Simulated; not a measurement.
C6H14S at 11 levels of theory: results, times and hardware

C6H14S (SMILES CCCSCCC) has 21 atoms, and is taken here as neutral and with spin multiplicity 1. A run at the CCSD(T)/def2-TZVPP level (424 basis functions) needed 16 s, on one NVIDIA H100 GPU and 2 threads of an AMD EPYC 7R13 (Zen 3). Every run below took under a minute.

Neighbour distances: C–S 1.80 to 1.81 Å, C–C 1.52 Å, C–H 1.09 to 1.10 Å. Single points, computed with an electronic-structure code. Hardware for each run: one NVIDIA H100 GPU and 2 threads of an AMD EPYC 7R13 (Zen 3).

Method     Basis                       Energy (hartree)  Correlation energy (hartree)  HOMO–LUMO gap (eV)  Dipole (D)  Wall time  Notes
LDA        def2-TZVPP (424 functions)  −631.72915        –                             4.85                –           1.9 s
revPBE-D4  def2-TZVPP (424 functions)  −635.26864        –                             5.00                –           2.0 s
B97M-V     def2-TZVPP (424 functions)  −635.27377        –                             5.49                –           3.0 s
r²SCAN-D4  def2-TZVPP (424 functions)  −635.19067        –                             5.57                1.62        2.9 s      also forces
BHLYP-D4   def2-TZVPP (424 functions)  −635.22603        –                             8.93                –           2.2 s
HSE06-D4   def2-TZVPP (424 functions)  −634.92253        –                             6.29                –           2.3 s
PBE0-D4    def2-TZVPP (424 functions)  −634.94642        –                             7.07                –           2.0 s
B2PLYP     def2-TZVPP (424 functions)  −635.00434        –                             –                   –           3.8 s      11 frozen orbitals
MP2        def2-QZVPP (832 functions)  −634.33452        −1.31831                      –                   –           7.0 s      11 frozen orbitals
RPA@PBE    def2-TZVPP (424 functions)  −635.01675        −2.09271                      –                   –           5.5 s      11 frozen orbitals
CCSD(T)    def2-TZVPP (424 functions)  −634.36646        −1.37286                      –                   –           16 s       11 frozen orbitals

No ratio to LDA/def2-TZVPP is drawn for the higher levels, because of different settings or a GPU on a shared host.

The CCSD(T)/def2-TZVPP run was launched with:
    dft run in.yaml --threads 2 --pin off --events-out ev --progress --plain --max-ram 22528MiB --backend cuda --devices 0, --max-vram 18GiB

Times are wall-clock times, each measured once on a shared host, where other jobs can slow it. Other jobs may have used the GPU too. The times of the program are those of a development build of December 2026. Unless noted, its times include a search for a lower state from other starts. The results hold for the settings shown, and need not be converged.
